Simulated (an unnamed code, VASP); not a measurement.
# Timings for InAl3N4: PBE, HSE06 and more

The system is a crystal of composition InAl3N4. A run at the HSE06 level (8 atoms, 4×4×4 k mesh) finished in 54 s in the unnamed code, on 4 threads of an Intel Xeon Platinum 8488C (Sapphire Rapids).

Cell: 8 atoms, space group Amm2, edges of 3.193, 5.559 and 5.559 Å, angles of 70.5°, 90° and 90°, 11.63 Å³ per atom. Single points with forces, stress and bands on a path, run with the unnamed code. Settings: no spin polarisation. Each one ran with 4 threads of an Intel Xeon Platinum 8488C (Sapphire Rapids).
- PBE (plane waves to 420 eV with PAW; 8×6×6 mesh; also fields on a grid): 5.2 s; gap 1.97 eV, pressure 4.3 GPa, largest force 0.113 eV/Å
- r²SCAN (plane waves to 500 eV with PAW; 8×6×6 mesh; also fields on a grid): 7.9 s; gap 2.42 eV, pressure 0.0 GPa, largest force 0.001 eV/Å
- HSE06 (plane waves to 420 eV with PAW; 4×4×4 mesh): 54 s; gap 3.17 eV, pressure −1.0 GPa, largest force 0.165 eV/Å
- PBE0 (plane waves to 420 eV with PAW; 4×4×4 mesh): 54 s; gap 3.88 eV, pressure −1.0 GPa, largest force 0.167 eV/Å

No ratio to PBE is drawn for r²SCAN, HSE06 or PBE0, since the runs differ in settings.

Starting cell: 8 atoms, space group Amm2, edges of 3.220, 5.601 and 5.601 Å, angles of 70.6°, 90° and 90°, 11.91 Å³ per atom. Relaxation of cell and atoms, run with VASP 6.6.1. Settings: plane waves to 660 eV with PAW (Al, In_d, N); an 8×4×4 k mesh; no spin polarisation; r²SCAN. Result: relaxed volume 11.63 Å³/atom, gap 2.44 eV.

r²SCAN includes a first relaxation with PBE.

The HSE06 run was launched with `dft run input.yaml --threads 4 --pin off --max-ram 6451MiB --backend cpu --events-out ev --progress --plain --runs-dir out`.

Each time is the wall time of a single run on a shared host, where other jobs can slow it. The times of the unnamed code are those of a development build of December 2026. Gaps are read on the k mesh, which can miss the band edges. Results belong to these settings; their convergence is not shown here.
